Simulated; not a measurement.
# What r²SCAN and CCSD(T) cost for BeSbH3O

BeSbH3O (SMILES [BeH][O][SbH2]) has 6 atoms, and is taken here as neutral and with spin multiplicity 1. A run at the CCSD(T)/def2-TZVPP level (142 basis functions) finished in 29 s, on 2 threads of an Arm Neoverse V1.

Neighbour distances: Sb–O 1.94 Å, Be–O 1.40 Å, Sb–H 1.72 Å, Be–H 1.34 Å. Single points, computed with an electronic-structure code. Settings: core potential. Hardware for each run: 2 threads of an Arm Neoverse V1.

| Method | Basis | Energy (hartree) | Correlation energy (hartree) | HOMO–LUMO gap (eV) | Dipole (D) | Wall time | Notes |
| --- | --- | --- | --- | --- | --- | --- | --- |
| PBE0 | def2-TZVPD (145 functions) | −331.99693 | – | 6.15 | 1.81 | 2.7 s | also forces |
| CCSD(T) | def2-TZVPP (142 functions) | −331.28848 | −0.69706 | – | – | 29 s | 5 frozen orbitals |

No ratio is drawn from the two times, since the runs differ in settings.

Another geometry was used too. Neighbour distances: Sb–O 1.90 Å, Be–O 1.39 Å, Sb–H 1.71 Å, Be–H 1.26 Å. Single point, run with an electronic-structure code. Settings: def2-SVP (64 functions); no search from other starts; core potential. r²SCAN-D4 took 1.1 s on 2 threads of an Arm Neoverse V1. Result: energy −332.01361 hartree.

The CCSD(T)/def2-TZVPP run was launched with `dft run input.yaml --threads 2 --pin off --max-ram 4350MiB --events-out events.jsonl --progress --plain --runs-dir runs`.

Times are wall-clock times, each measured once on a shared host, where other jobs can slow it. The program was a development build of December 2026, and later builds may differ in speed. Unless noted, its times include a search for a lower state from other starts. The results hold for the settings shown, and need not be converged.
